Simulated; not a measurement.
# What PBE0 and CCSD(T) cost for C2H8MgSn

C2H8MgSn has 12 atoms, and is taken here as neutral and with spin multiplicity 1. A run at the CCSD(T)/def2-SVP level (112 basis functions) needed 21 s, on 2 threads of an Arm Neoverse V1. Every run below took under a minute.

Neighbour distances include: Mg–Sn 2.75 Å, Sn–C 2.34 Å, Mg–C 2.46 Å, Sn–H 1.89 Å. Single points, run with an electronic-structure code. Settings: core potential. Each one ran with 2 threads of an Arm Neoverse V1.

| Method | Basis | Energy (hartree) | Correlation energy (hartree) | HOMO–LUMO gap (eV) | Dipole (D) | Wall time | Notes |
| --- | --- | --- | --- | --- | --- | --- | --- |
| PBE0 | def2-TZVPD (237 functions) | −495.21269 | – | 6.00 | 1.83 | 11 s | also forces |
| MP2 | def2-TZVPP (256 functions) | −494.26977 | −0.91832 | – | – | 7.8 s | 7 frozen orbitals |
| CCSD(T) | def2-SVP (112 functions) | −493.71518 | −0.53779 | – | – | 21 s | 7 frozen orbitals |

No ratio to PBE0/def2-TZVPD is drawn for MP2/def2-TZVPP or CCSD(T)/def2-SVP, since the runs differ in settings.

The CCSD(T)/def2-SVP run was launched with `dft run input.yaml --threads 2 --pin off --max-ram 4350MiB --events-out events.jsonl --progress --plain --runs-dir runs`.

Each time is the wall time of a single run on a shared host, where other jobs can slow it. The times of the program are those of a development build of December 2026. Unless noted, its times include a search for a lower state from other starts. The results hold for the settings shown, and need not be converged.
